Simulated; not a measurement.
# What BLYP and CCSD(T) cost for C3H9InOSi2

C3H9InOSi2 (SMILES C#C[C]([SiH3])([InH2])O[SiH3]) has 16 atoms, and is taken here as neutral and with spin multiplicity 1. A run at the CCSD(T)/def2-TZVPP level (384 basis functions) needed 31 s, on one NVIDIA H100 GPU and 2 threads of an AMD EPYC 7R13 (Zen 3). Every run below took under a minute.

Neighbour distances include: In–C 2.26 Å, Si–O 1.64 Å, Si–C 1.88 Å, C–O 1.45 Å. Single points, computed with an electronic-structure code. Settings: core potential. Each one ran with one NVIDIA H100 GPU and 2 threads of an AMD EPYC 7R13 (Zen 3).

| Method | Basis | Energy (hartree) | Correlation energy (hartree) | HOMO–LUMO gap (eV) | Dipole (D) | Wall time | Notes |
| --- | --- | --- | --- | --- | --- | --- | --- |
| BLYP-D4 | def2-TZVPP (384 functions) | −963.99178 | – | 2.94 | – | 3.6 s |  |
| revPBE-D4 | def2-TZVPP (384 functions) | −963.98703 | – | 3.03 | – | 3.3 s |  |
| B97M-V | def2-TZVPP (384 functions) | −963.91957 | – | 3.26 | – | 5.5 s |  |
| r²SCAN-D4 | def2-TZVPP (384 functions) | −963.99038 | – | 3.36 | 1.11 | 3.8 s | also forces |
| HSE06-D4 | def2-TZVPP (384 functions) | −963.58785 | – | 4.00 | – | 6.5 s |  |
| PBE0-D4 | def2-TZVPP (384 functions) | −963.61401 | – | 4.75 | – | 2.3 s |  |
| r²SCANh-D4 | def2-TZVPP (384 functions) | −963.96256 | – | 4.02 | – | 5.5 s |  |
| B2PLYP | def2-TZVPP (384 functions) | −963.46508 | – | – | – | 7.0 s | 18 frozen orbitals |
| MP2 | def2-QZVPP (720 functions) | −962.33048 | −1.51286 | – | – | 8.5 s | 18 frozen orbitals |
| RPA@PBE | def2-TZVPP (384 functions) | −962.73709 | −2.05207 | – | – | 4.1 s | 18 frozen orbitals |
| CCSD(T) | def2-TZVPP (384 functions) | −962.15163 | −1.36229 | – | – | 31 s | 18 frozen orbitals |

No ratio to BLYP-D4/def2-TZVPP is drawn for the higher levels, because of different settings or a GPU on a shared host.

The CCSD(T)/def2-TZVPP run was launched with `dft run in.yaml --threads 2 --pin off --events-out ev --progress --plain --max-ram 22528MiB --backend cuda --devices 0, --max-vram 18GiB`.

Each time is the wall time of a single run on a shared host, where other jobs can slow it. Other jobs may have used the GPU too. The times of the program are those of a development build of December 2026. Unless noted, its times include a search for a lower state from other starts. Results belong to these settings; their convergence is not shown here.
